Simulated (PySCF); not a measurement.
# C6H6F at 2 levels of theory: results, times and hardware

C6H6F (SMILES C#CC(F)=C[CH+]C) has 13 atoms, and is taken here with a charge of +1 and with spin multiplicity 1. A TDDFT calculation at the PBE0/def2-SVPD level (191 basis functions) finished in 22 s in PySCF, on 1 thread of an Arm Neoverse V1. Every run below took under a minute.

Neighbour distances: C–F 1.31 Å, C–C 1.21 to 1.44 Å, C–H 1.06 to 1.10 Å. TDDFT calculation with polarisability, computed with PySCF 2.14.0 (with in-house routines). Settings: def2-SVPD (191 functions); density fitting. PBE0 (6 singlets and 2 triplets) took 22 s on 1 thread of an Arm Neoverse V1. Result: lowest singlet excitation 3.43 eV, HOMO–LUMO gap 4.46 eV.

Neighbour distances: C–F 1.31 Å, C–C 1.21 to 1.44 Å, C–H 1.06 to 1.10 Å. NMR calculation, run with PySCF 2.14.0 (with in-house routines). Settings: pcSseg-1 (149 functions); density fitting. BP86 took 20 s on 1 thread of an Arm Neoverse V1. Result: mean C shielding 47.0 ppm, mean H shielding 25.91 ppm, HOMO–LUMO gap 2.78 eV.

Times are wall-clock times, each measured once on a host shared with other jobs, which makes it rough. The results hold for the settings shown, and need not be converged.
